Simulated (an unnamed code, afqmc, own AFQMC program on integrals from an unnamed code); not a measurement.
What PBE and CCSD(T) cost for BPHCl

BPHCl has 4 atoms, and is taken here as neutral and with spin multiplicity 1. A run at the CCSD(T)/def2-QZVPP level (227 basis functions) took 2.5 min in the unnamed code, on 1 thread of an Intel Xeon 6975P-C (Granite Rapids).

Neighbour distances: B–Cl 1.69 Å, B–P 1.71 Å, P–H 1.48 Å. Single points, run with the unnamed code.

Method     Basis                       Energy (hartree)  Correlation energy (hartree)  HOMO–LUMO gap (eV)  Dipole (D)  Wall time  Hardware                                       Notes
LDA        cc-pVDZ (55 functions)      −823.96183        –                             –                   –           0.69 s     1 thread, Arm Neoverse V1
PBE        cc-pVDZ (55 functions)      −826.61325        –                             3.99                –           1.0 s      1 thread, Arm Neoverse V1
r²SCAN     cc-pVDZ (55 functions)      −826.92735        –                             –                   1.18        2.7 s      1 thread, Arm Neoverse V1                      also forces
HF         cc-pVDZ (55 functions)      −825.49577        –                             –                   –           0.81 s     1 thread, Arm Neoverse V1                      unrestricted
B3LYP      cc-pVDZ (55 functions)      −827.03174        –                             –                   –           1.3 s      1 thread, Arm Neoverse V1
CAM-B3LYP  cc-pVDZ (55 functions)      −826.99229        –                             –                   –           1.5 s      1 thread, Arm Neoverse V1
PBE0       cc-pVDZ (55 functions)      −826.68389        –                             5.97                1.12        1.7 s      1 thread, Arm Neoverse V1                      also forces
B2PLYP     cc-pVDZ (55 functions)      −826.68999        –                             –                   –           1.9 s      1 thread, Arm Neoverse V1                      11 frozen orbitals
MP2        cc-pVDZ (55 functions)      −825.82962        −0.33385                      –                   –           0.81 s     1 thread, Arm Neoverse V1                      11 frozen orbitals; unrestricted
RPA@PBE    cc-pVDZ (55 functions)      −826.02394        −0.55135                      –                   –           1.5 s      1 thread, Arm Neoverse V1                      11 frozen orbitals
CCSD(T)    cc-pVDZ (55 functions)      −825.87378        −0.37801                      –                   –           2.6 s      1 thread, Arm Neoverse V1                      11 frozen orbitals; also forces
CCSD(T)    def2-QZVPP (227 functions)  −826.06611        −0.52397                      –                   –           2.5 min    1 thread, Intel Xeon 6975P-C (Granite Rapids)  11 frozen orbitals
BCCD(T)    cc-pVDZ (55 functions)      −825.87387        −0.37810                      –                   –           1.1 s      1 thread, Arm Neoverse V1                      11 frozen orbitals
CCSDT(Q)   cc-pVDZ (55 functions)      −825.87583        −0.38006                      –                   –           47 s       1 thread, Arm Neoverse V1                      11 frozen orbitals
full CI    STO-3G (24 functions)       −816.52584        –                             –                   –           12 s       1 thread, Arm Neoverse V1                      11 frozen orbitals; also forces

On like hardware and at like settings, RPA@PBE/cc-pVDZ took about 1.5 times as long as PBE/cc-pVDZ, BCCD(T)/cc-pVDZ about 1.1 times and CCSDT(Q)/cc-pVDZ about 46 times. No ratio to PBE/cc-pVDZ is drawn for some of the others, since the runs differ in hardware or settings. CCSDT(Q)/cc-pVDZ lies 2.05 millihartree below CCSD(T)/cc-pVDZ.

The geometry is the same as above. Single point, computed with afqmc (an in-house AFQMC program). Settings: cc-pVDZ (55 functions); 16 correlated electrons; integrals made beforehand; AFQMC/HF (phaseless, with the HF trial state; statistical error 3.58 millihartree). Result: energy −825.88296 hartree.

Another geometry was used too. Neighbour distances: B–Cl 1.70 Å, B–P 1.75 Å, P–H 1.45 Å. The geometry need not be a minimum. Single points, computed with the unnamed code. Each one ran with 1 thread of an Arm Neoverse V1.

Method           Basis                   Energy (hartree)  HOMO–LUMO gap (eV)  Wall time  Notes
PBE              cc-pVDZ (55 functions)  −826.61286        3.79                0.99 s
SC-NEVPT2(16,9)  6-31G (37 functions)    −825.50840        –                   1.5 s      frozen core

No ratio is drawn from the two times, since the runs differ in settings.

The CCSD(T)/def2-QZVPP run was launched with:
    dft run in.yaml --threads 1 --pin off --events-out ev --progress --plain --max-ram 1843MiB

Times are wall-clock times, each measured once on a host shared with other jobs, which makes it rough. The times of the unnamed code are those of a development build of December 2026. Unless noted, its times include a search for a lower state from other starts. The results hold for the settings shown, and need not be converged.
